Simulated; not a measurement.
# What r²SCAN and CCSD(T) cost for CH7GeNOSi

CH7GeNOSi (SMILES N[SiH2][GeH2][CH]=O) has 12 atoms, and is taken here as neutral and with spin multiplicity 1. A run at the CCSD(T)/def2-SVP level (127 basis functions) needed 9.9 s, on 2 threads of an Intel Xeon 6975P-C (Granite Rapids). Every run below took under a minute.

Neighbour distances include: Ge–Si 2.38 Å, Ge–C 2.01 Å, Si–N 1.73 Å, C–O 1.21 Å. Single points, computed with an electronic-structure code. Each one ran with 2 threads of an Intel Xeon 6975P-C (Granite Rapids).
- MP2 (def2-TZVPP, 281 functions; 17 frozen orbitals): 7.2 s; energy −2536.62764 hartree, correlation energy −0.98650 hartree
- CCSD(T) (def2-SVP, 127 functions; 17 frozen orbitals): 9.9 s; energy −2535.94953 hartree, correlation energy −0.88362 hartree

No ratio is drawn from the two times, since the runs differ in settings.

Another geometry was used too. Neighbour distances include: Ge–Si 2.35 Å, Ge–C 2.00 Å, Si–N 1.71 Å, C–O 1.21 Å. Single point, computed with an electronic-structure code. Settings: def2-SVP (127 functions); no search from other starts. r²SCAN-D4 took 1.3 s on 2 threads of an Intel Xeon 6975P-C (Granite Rapids). Result: energy −2538.17569 hartree, HOMO–LUMO gap 3.53 eV.

The CCSD(T)/def2-SVP run was launched with `dft run input.yaml --threads 2 --pin off --max-ram 5220MiB --events-out events.jsonl --progress --plain --runs-dir runs`.

Times are wall-clock times, each measured once on a host shared with other jobs, which makes it rough. The program was a development build of December 2026, and later builds may differ in speed. Unless noted, its times include a search for a lower state from other starts. Results belong to these settings; their convergence is not shown here.
